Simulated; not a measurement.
# How long does r²SCAN take for C4H5BBrN?

C4H5BBrN (SMILES NC1=C(Br)C=CB1) has 12 atoms, and is taken here as neutral and with spin multiplicity 1. A run at the r²SCAN-D4/def2-SVP level (141 basis functions) took 9.3 s, on 2 threads of an Intel Xeon at 2.5 GHz (Skylake/Cascade Lake). Every run below took under ten seconds.

Neighbour distances include: C–Br 1.91 Å, C–N 1.35 Å, C–C 1.35 to 1.46 Å, B–C 1.54 to 1.62 Å. Single points, computed with an electronic-structure code. Each one ran with 2 threads of an Intel Xeon at 2.5 GHz (Skylake/Cascade Lake).
- r²SCAN-D4 (def2-SVP, 141 functions; no search from other starts): 9.3 s; energy −2808.50892 hartree, HOMO–LUMO gap 1.02 eV
- HF (STO-3G, 53 functions): 2.6 s; energy −2775.23174 hartree

No cost ratio is given, since the runs differ in settings.

The r²SCAN-D4/def2-SVP run was launched with `dft run input.yaml --threads 2 --pin off --max-ram 5220MiB --events-out events.jsonl --progress --plain --runs-dir runs`.

Times are wall-clock times, each measured once on a host shared with other jobs, which makes it rough. The times of the program are those of a development build of December 2026. Unless noted, its times include a search for a lower state from other starts. Results belong to these settings; their convergence is not shown here.
